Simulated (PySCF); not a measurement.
# PrH2S2 at 2 levels of theory: results, times and hardware

PrH2S2 has 5 atoms, and is taken here with a charge of +1 and with spin multiplicity 1. A run at the B3LYP level (79 basis functions) finished in 3.3 s in PySCF, on 2 threads of an Arm Neoverse V1, building on an earlier run. Every run below took under ten seconds.

Neighbour distances: Pr–S 2.57 Å, S–H 1.36 Å. Single points with forces, computed with PySCF 2.14.0. Settings: Pr lcecp-1-SVP with ECP48, S def2-SVP, H def2-SVP (79 functions); density fitting; 2 f electrons in the core, outside the multiplicity; started from an earlier run. Hardware for each run: 2 threads of an Arm Neoverse V1.

| Method | Energy (hartree) | HOMO–LUMO gap (eV) | Wall time |
| --- | --- | --- | --- |
| BLYP | −830.01949 | 2.86 | 3.7 s |
| B3LYP | −830.09998 | 4.26 | 3.3 s |

No ratio is drawn from the two times, because of a start from an earlier run.

The B3LYP run was launched with `OMP_NUM_THREADS=2 python run.py`.

Each time is the wall time of a single run on a host shared with other jobs, which makes it rough. Results belong to these settings; their convergence is not shown here.
